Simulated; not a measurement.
The cost of calculations on AlH2SeOCl

AlH2SeOCl has 6 atoms, and is taken here as neutral and with spin multiplicity 3, which need not be its ground state. A run at the r²SCAN-D4/def2-SVP level (92 basis functions) needed 1.8 s, on 2 threads of an Intel Xeon 6975P-C (Granite Rapids).

Neighbour distances include: Al–Se 2.45 Å, Al–Cl 2.04 Å, Al–O 1.64 Å, Al–H 1.57 Å. Single points, run with an electronic-structure code. Settings: unrestricted. Each one ran with 2 threads of an Intel Xeon 6975P-C (Granite Rapids).

Method     Basis                    Energy (hartree)  Wall time  Notes
r²SCAN-D4  def2-SVP (92 functions)  −3180.01106       1.8 s      no search from other starts
HF         STO-3G (43 functions)    −3142.22998       0.68 s

No ratio is drawn from the two times, since the runs differ in settings.

The r²SCAN-D4/def2-SVP run was launched with:
    dft run input.yaml --threads 2 --pin off --max-ram 4350MiB --events-out events.jsonl --progress --plain --runs-dir runs

Each time is the wall time of a single run on a host shared with other jobs, which makes it rough. The program was a development build of December 2026, and later builds may differ in speed. Unless noted, its times include a search for a lower state from other starts. The results hold for the settings shown, and need not be converged.
